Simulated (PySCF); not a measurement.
# What LC-ωPBE and PBE0 cost for C5H3F4N

C5H3F4N (SMILES C=C(C#N)C(F)C(F)(F)F) has 13 atoms, and is taken here as neutral and with spin multiplicity 1. An NMR calculation at the PBE0/pcSseg-1 level (185 basis functions) needed 26 s in PySCF, on 1 thread of an Arm Neoverse V2. Every run below took under a minute.

Neighbour distances: C–F 1.33 to 1.37 Å, C–N 1.14 Å, C–C 1.33 to 1.54 Å, C–H 1.08 to 1.10 Å. NMR calculations with field gradients, computed with PySCF 2.14.0 (with in-house routines). Settings: density fitting.
- LC-ωPBE (pcseg-1, 155 functions): 38 s on 1 thread of an Arm Neoverse V1; mean C shielding 75.4 ppm, mean H shielding 25.38 ppm, HOMO–LUMO gap 11.63 eV
- PBE0 (pcSseg-1, 185 functions): 26 s on 1 thread of an Arm Neoverse V2; mean C shielding 64.4 ppm, mean H shielding 25.29 ppm, HOMO–LUMO gap 6.67 eV

No cost ratio is given, since the runs differ in hardware and settings.

Each time is the wall time of a single run on a host shared with other jobs, which makes it rough. The results hold for the settings shown, and need not be converged.
